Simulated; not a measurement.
# What PBE and CCSD(T) cost for AlBH3OF

AlBH3OF (SMILES B[O][AlH][F]) has 7 atoms, and is taken here as neutral and with spin multiplicity 1. A run at the CCSD(T)/def2-TZVPP level (177 basis functions) finished in 36 s, on 2 threads of an Arm Neoverse V1. Every run below took under a minute.

Neighbour distances include: Al–F 1.64 Å, Al–O 1.67 Å, B–O 1.34 Å, Al–H 1.56 Å. Single points, computed with an electronic-structure code. Settings: def2-TZVPP (177 functions). Each run used 2 threads of an Arm Neoverse V1.

| Method | Energy (hartree) | Correlation energy (hartree) | HOMO–LUMO gap (eV) | Wall time | Notes |
| --- | --- | --- | --- | --- | --- |
| PBE-D4 | −444.04012 | – | – | 1.6 s |  |
| r²SCAN-D4 | −444.27958 | – | – | 3.5 s |  |
| B3LYP-D4 | −444.44405 | – | – | 2.2 s |  |
| PBE0-D4 | −444.07156 | – | 7.47 | 2.0 s |  |
| ωB97M-V | −444.32594 | – | – | 7.5 s |  |
| CCSD(T) | −443.62292 | −0.70210 | – | 36 s | 8 frozen orbitals |

At the same numerical settings on the same kind of machine, r²SCAN-D4 took about 2.2 times as long as PBE-D4, ωB97M-V about 4.7 times and CCSD(T) about 23 times.

The CCSD(T) run was launched with `dft run in.yaml --threads 2 --pin off --events-out ev --progress --plain --max-ram 4352MiB`.

Each time is the wall time of a single run on a host shared with other jobs, which makes it rough. The times of the program are those of a development build of December 2026. Unless noted, its times include a search for a lower state from other starts. The results hold for the settings shown, and need not be converged.
